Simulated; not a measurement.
# How long does PBE0 take for C7H6OS?

C7H6OS (SMILES O=Cc1cccc(S)c1) has 15 atoms, and is taken here as neutral and with spin multiplicity 3, which need not be its ground state. A run at the PBE0/def2-SVPD level (238 basis functions) took 59 s, on 4 threads of an Arm Neoverse V1.

Neighbour distances include: C–S 1.77 Å, C–O 1.21 Å, C–C 1.39 to 1.48 Å, S–H 1.35 Å. Single point, run with an electronic-structure code. Settings: def2-SVPD (238 functions); unrestricted. PBE0 took 59 s on 4 threads of an Arm Neoverse V1. Result: energy −742.75665 hartree.

Another geometry was used too. Neighbour distances include: C–S 1.77 Å, C–O 1.20 Å, C–C 1.38 to 1.47 Å, S–H 1.33 Å. Single point, computed with an electronic-structure code. Settings: def2-SVP (160 functions); unrestricted; no search from other starts. r²SCAN-D4 took 10 s on 4 threads of an Arm Neoverse V1. Result: energy −743.06052 hartree.

The PBE0/def2-SVPD run was launched with `dft run input.yaml --threads 4 --pin off --max-ram 7830MiB --events-out events.jsonl --progress --plain --runs-dir runs`.

Each time is the wall time of a single run on a shared host, where other jobs can slow it. The program was a development build of December 2026, and later builds may differ in speed. Unless noted, its times include a search for a lower state from other starts. The results hold for the settings shown, and need not be converged.
